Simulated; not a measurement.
# The cost of calculations on C2H5BK

C2H5BK (SMILES [K]<-[BH]1CC1) has 9 atoms, and is taken here as neutral and with spin multiplicity 2. A run at the r²SCAN-D4/def2-SVP level (91 basis functions) finished in 6.3 s, on 2 threads of an Arm Neoverse N1.

Neighbour distances include: K–B 2.87 Å, C–C 1.53 Å, B–C 1.56 Å, C–H 1.09 Å. Single points, computed with an electronic-structure code. Settings: unrestricted. Hardware for each run: 2 threads of an Arm Neoverse N1.
- r²SCAN-D4 (def2-SVP, 91 functions; no search from other starts): 6.3 s; energy −703.66205 hartree
- HF (STO-3G, 33 functions): 0.34 s; energy −695.09350 hartree

No ratio is drawn from the two times, since the runs differ in settings.

The r²SCAN-D4/def2-SVP run was launched with `dft run input.yaml --threads 2 --pin off --max-ram 4350MiB --events-out events.jsonl --progress --plain --runs-dir runs`.

Times are wall-clock times, each measured once on a shared host, where other jobs can slow it. The times of the program are those of a development build of December 2026. Unless noted, its times include a search for a lower state from other starts. Results belong to these settings; their convergence is not shown here.
